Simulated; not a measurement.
# CH7BSSi at 11 levels of theory: results, times and hardware

CH7BSSi (SMILES B[SiH2]CS) has 11 atoms, and is taken here as neutral and with spin multiplicity 1. A run at the CCSD(T)/def2-TZVPP level (244 basis functions) finished in 10 min, on 2 threads of an Arm Neoverse V1.

Neighbour distances include: C–S 1.81 Å, Si–C 1.89 Å, B–Si 2.01 Å, S–H 1.34 Å. Single points, computed with an electronic-structure code. Each one ran with 2 threads of an Arm Neoverse V1.

| Method | Basis | Energy (hartree) | Correlation energy (hartree) | HOMO–LUMO gap (eV) | Dipole (D) | Wall time | Notes |
| --- | --- | --- | --- | --- | --- | --- | --- |
| BLYP-D4 | def2-TZVPP (244 functions) | −754.81373 | – | 2.11 | – | 4.2 s |  |
| revPBE-D4 | def2-TZVPP (244 functions) | −754.71957 | – | 2.16 | – | 3.9 s |  |
| B97M-V | def2-TZVPP (244 functions) | −754.68614 | – | 2.63 | – | 18 s |  |
| r²SCAN-D4 | def2-TZVPP (244 functions) | −754.74958 | – | 2.67 | 1.86 | 9.5 s | also forces |
| HSE06-D4 | def2-TZVPP (244 functions) | −754.48475 | – | 3.52 | – | 6.5 s |  |
| LC-ωPBE | def2-TZVPP (244 functions) | −754.59992 | – | 9.43 | – | 4.8 s |  |
| PBE0-D4 | def2-TZVPP (244 functions) | −754.50430 | – | 4.31 | – | 6.0 s |  |
| B2PLYP | def2-TZVPP (244 functions) | −754.52988 | – | – | – | 10 s | 12 frozen orbitals |
| MP2 | def2-QZVPP (464 functions) | −753.74317 | −0.62022 | – | – | 37 s | 12 frozen orbitals |
| RPA@PBE | def2-TZVPP (244 functions) | −754.10827 | −1.05905 | – | – | 9.0 s | 12 frozen orbitals |
| CCSD(T) | def2-TZVPP (244 functions) | −753.76762 | −0.66823 | – | – | 10 min | 12 frozen orbitals |

With matching settings and hardware, B2PLYP/def2-TZVPP took about 2.4 times as long as BLYP-D4/def2-TZVPP, RPA@PBE/def2-TZVPP about 2.1 times and CCSD(T)/def2-TZVPP about 150 times. No ratio to BLYP-D4/def2-TZVPP is drawn for r²SCAN-D4/def2-TZVPP or MP2/def2-QZVPP, since the runs differ in settings.

The CCSD(T)/def2-TZVPP run was launched with `dft run in.yaml --threads 2 --pin off --events-out ev --progress --plain --max-ram 4352MiB`.

Each time is the wall time of a single run on a host shared with other jobs, which makes it rough. The program was a development build of December 2026, and later builds may differ in speed. Unless noted, its times include a search for a lower state from other starts. The results hold for the settings shown, and need not be converged.
